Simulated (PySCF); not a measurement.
# How long does PBE0 take for C7H11F?

C7H11F (SMILES FC12CCC(CC1)C2) has 19 atoms, and is taken here as neutral and with spin multiplicity 1. An NMR calculation at the PBE0/pcSseg-1 level (191 basis functions) needed 27 s in PySCF, on 1 thread of an Arm Neoverse V1. Every run below took under a minute.

Neighbour distances: C–F 1.37 Å, C–C 1.53 to 1.55 Å, C–H 1.10 Å. NMR calculations, run with PySCF 2.14.0 (with in-house routines). Settings: pcSseg-1 (191 functions); density fitting. Each one ran with 1 thread of an Arm Neoverse V1.

| Method | Mean C shielding (ppm) | Mean H shielding (ppm) | HOMO–LUMO gap (eV) | Wall time | Notes |
| --- | --- | --- | --- | --- | --- |
| PBE0 | 139.9 | 29.63 | 9.54 | 27 s | continuum solvent, water |
| WP04 | 125.7 | 29.98 | 9.26 | 27 s | continuum solvent, chloroform |
| ωB97X-D | 140.1 | 29.80 | 13.22 | 37 s | continuum solvent, chloroform |

No ratio to PBE0 is drawn for WP04 or ωB97X-D, since the runs differ in settings.

Each time is the wall time of a single run on a shared host, where other jobs can slow it. Results belong to these settings; their convergence is not shown here.
